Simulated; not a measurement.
# C5H4FNSe: results and run times by method

C5H4FNSe (SMILES C=Cc1[se]cnc1F) has 12 atoms, and is taken here as neutral and with spin multiplicity 1. A run at the CCSD(T)/def2-SVP level (150 basis functions) finished in 58 s, on 4 threads of an Arm Neoverse V1. Every run below took under a minute.

Neighbour distances include: C–Se 1.89 Å, C–F 1.33 Å, C–N 1.30 to 1.35 Å, C–C 1.34 to 1.45 Å. Single points, run with an electronic-structure code. Each run used 4 threads of an Arm Neoverse V1.

| Method | Basis | Energy (hartree) | Correlation energy (hartree) | Wall time | Notes |
| --- | --- | --- | --- | --- | --- |
| MP2 | def2-TZVPP (321 functions) | −2746.98378 | −1.50501 | 16 s | 16 frozen orbitals |
| CCSD(T) | def2-SVP (150 functions) | −2746.08694 | −1.30900 | 58 s | 16 frozen orbitals |

No ratio is drawn from the two times, since the runs differ in settings.

Another geometry was used too. Neighbour distances include: C–Se 1.88 Å, C–F 1.33 Å, C–N 1.28 to 1.34 Å, C–C 1.33 to 1.44 Å. Single point, run with an electronic-structure code. Settings: def2-SVP (150 functions); no search from other starts. r²SCAN-D4 took 2.6 s on 4 threads of an Arm Neoverse V1. Result: energy −2748.30904 hartree.

The CCSD(T)/def2-SVP run was launched with `dft run input.yaml --threads 4 --pin off --max-ram 7830MiB --events-out events.jsonl --progress --plain --runs-dir runs`.

Each time is the wall time of a single run on a shared host, where other jobs can slow it. The program was a development build of December 2026, and later builds may differ in speed. Unless noted, its times include a search for a lower state from other starts. The results hold for the settings shown, and need not be converged.
